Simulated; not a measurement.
# Timings for C2H9GeO2: HF and r²SCAN

C2H9GeO2 (SMILES C[O][GeH]([CH3])[OH2+]) has 14 atoms, and is taken here with a charge of +1 and with spin multiplicity 1. A run at the r²SCAN-D4/def2-SVP level (133 basis functions) needed 4.2 s, on 2 threads of an Intel Xeon at 2.5 GHz (Skylake/Cascade Lake).

Neighbour distances include: Ge–O 1.69 to 2.26 Å, Ge–C 1.97 Å, C–O 1.43 Å, Ge–H 1.52 Å. Single points, computed with an electronic-structure code. Each one ran with 2 threads of an Intel Xeon at 2.5 GHz (Skylake/Cascade Lake).

| Method | Basis | Energy (hartree) | Wall time | Notes |
| --- | --- | --- | --- | --- |
| r²SCAN-D4 | def2-SVP (133 functions) | −2308.27284 | 4.2 s | no search from other starts |
| HF | STO-3G (47 functions) | −2279.35753 | 0.80 s |  |

No ratio is drawn from the two times, since the runs differ in settings.

The r²SCAN-D4/def2-SVP run was launched with `dft run input.yaml --threads 2 --pin off --max-ram 4350MiB --events-out events.jsonl --progress --plain --runs-dir runs`.

Each time is the wall time of a single run on a shared host, where other jobs can slow it. The times of the program are those of a development build of December 2026. Unless noted, its times include a search for a lower state from other starts. Results belong to these settings; their convergence is not shown here.
